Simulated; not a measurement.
# What r²SCAN and CCSD(T) cost for GeSbH3F2

GeSbH3F2 (SMILES [F][GeH2][SbH][F]) has 7 atoms, and is taken here as neutral and with spin multiplicity 1. A run at the CCSD(T)/def2-SVP level (101 basis functions) took 25 s, on 1 thread of an Intel Xeon Platinum 8259CL (Cascade Lake). Every run below took under a minute.

Neighbour distances include: Ge–Sb 2.64 Å, Sb–F 1.96 Å, Ge–F 1.75 Å, Sb–H 1.72 Å. Single points, run with an electronic-structure code. Settings: core potential. Each one ran with 1 thread of an Intel Xeon Platinum 8259CL (Cascade Lake).

| Method | Basis | Energy (hartree) | Correlation energy (hartree) | Wall time | Notes |
| --- | --- | --- | --- | --- | --- |
| MP2 | def2-TZVPP (202 functions) | −2516.50293 | −1.10305 | 12 s | 15 frozen orbitals |
| CCSD(T) | def2-SVP (101 functions) | −2515.61572 | −0.75545 | 25 s | 15 frozen orbitals |

No cost ratio is given, since the runs differ in settings.

Another geometry was used too. Neighbour distances include: Ge–Sb 2.61 Å, Sb–F 2.01 Å, Ge–F 1.79 Å, Sb–H 1.70 Å. Single point, run with an electronic-structure code. Settings: def2-SVP (101 functions); no search from other starts; core potential. r²SCAN-D4 took 3.0 s on 1 thread of an Intel Xeon Platinum 8259CL (Cascade Lake). Result: energy −2518.35865 hartree, HOMO–LUMO gap 3.95 eV.

The CCSD(T)/def2-SVP run was launched with `dft run input.yaml --threads 1 --pin off --max-ram 2610MiB --events-out events.jsonl --progress --plain --runs-dir runs`.

Times are wall-clock times, each measured once on a host shared with other jobs, which makes it rough. The program was a development build of December 2026, and later builds may differ in speed. Unless noted, its times include a search for a lower state from other starts. Results belong to these settings; their convergence is not shown here.
